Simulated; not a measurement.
Timings for C4H17NO4Si2: PBE, CCSD(T) and more

C4H17NO4Si2 has 28 atoms, and is taken here as neutral and with spin multiplicity 1. A run at the CCSD(T)/def2-TZVP level (436 basis functions) finished in 36 s, on one NVIDIA H100 GPU and 4 threads of an AMD EPYC 7R13 (Zen 3). Every run below took under a minute.

Neighbour distances include: Si–O 1.64 to 1.66 Å, Si–N 1.73 Å, C–O 1.40 to 1.41 Å, Si–H 1.50 Å. No bond of normal length joins C4H12O4Si and SiNH5, which come within 1.97 Å. Single points, run with an electronic-structure code. Hardware for each run: one NVIDIA H100 GPU and 4 threads of an AMD EPYC 7R13 (Zen 3).

Method     Basis                      Energy (hartree)  Dipole (D)  Wall time  Notes
LDA        def2-TZVPP                 −1091.24632       0.97        4.6 s      also forces
PBE-D4     def2-TZVPP                 −1096.80080       0.99        4.8 s      also forces
B97M-V     def2-TZVPP                 −1097.45945       1.11        5.9 s      also forces
r²SCAN-D4  def2-TZVPP                 −1097.38061       0.99        6.8 s      also forces
B3LYP-D4   def2-TZVPP                 −1097.80401       0.93        4.3 s      also forces
PBE0-D4    def2-TZVPP                 −1096.89132       0.94        5.3 s      also forces
ωB97M-V    def2-TZVPP                 −1097.45813       0.95        7.2 s      also forces
B2PLYP     def2-TZVPP                 −1097.07608       –           6.7 s
MP2        def2-TZVPP                 −1095.68190       –           3.8 s
CCSD(T)    def2-TZVP (436 functions)  −1095.79949       –           36 s

No ratio to PBE-D4/def2-TZVPP is drawn for the higher levels, because of different settings or a GPU on a shared host.

Each time is the wall time of a single run on a host shared with other jobs, which makes it rough. Other jobs may have used the GPU too. The program was a development build of December 2026, and later builds may differ in speed. Unless noted, its times include a search for a lower state from other starts. The results hold for the settings shown, and need not be converged.
